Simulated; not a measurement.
# Timings for PtS: PBE and r²SCAN

The system is a crystal of composition PtS. A run at the r²SCAN level (4 atoms, 10×10×6 k mesh) took 10 s, on 2 threads of an AMD EPYC 9R45 (Zen 5). Every run below took under five minutes.

Cell: 4 atoms, space group P6_3/mmc, edges of 3.739, 3.739 and 5.571 Å, angles of 90°, 90° and 120°, 16.86 Å³ per atom. Single points with forces and stress, computed with an electronic-structure code. Settings: a 10×10×6 k mesh. Hardware for each run: 2 threads of an AMD EPYC 9R45 (Zen 5).
- PBE (plane waves to 420 eV with PAW; no spin polarisation): 0.82 s; no gap, pressure 0.0 GPa
- r²SCAN (plane waves to 500 eV with PAW; spin-polarised; also populations and fields on a grid): 10 s; no gap, pressure −2.7 GPa

No ratio is drawn from the two times, since the runs differ in settings.

Starting cell: 4 atoms, space group P6_3/mmc, edges of 3.889, 3.889 and 5.166 Å, angles of 90°, 90° and 120°, 16.91 Å³ per atom. Relaxation of cell and atoms, run with an electronic-structure code. Settings: plane waves to 500 eV with PAW; a 12×12×8 k mesh; no spin polarisation. r²SCAN took 3.1 min on 1 thread of an Arm Neoverse V2. Result: relaxed volume 16.55 Å³/atom, no gap.

The r²SCAN (single point) run was launched with `dft run input.yaml --threads 2 --pin off --max-ram 2662MiB --backend cpu --events-out ev --progress --plain --runs-dir out`.

Each time is the wall time of a single run on a host shared with other jobs, which makes it rough. The program was a development build of December 2026, and later builds may differ in speed. With spin, its times can include a search for a lower state. Some runs may not have reached the lowest state. Results belong to these settings; their convergence is not shown here.
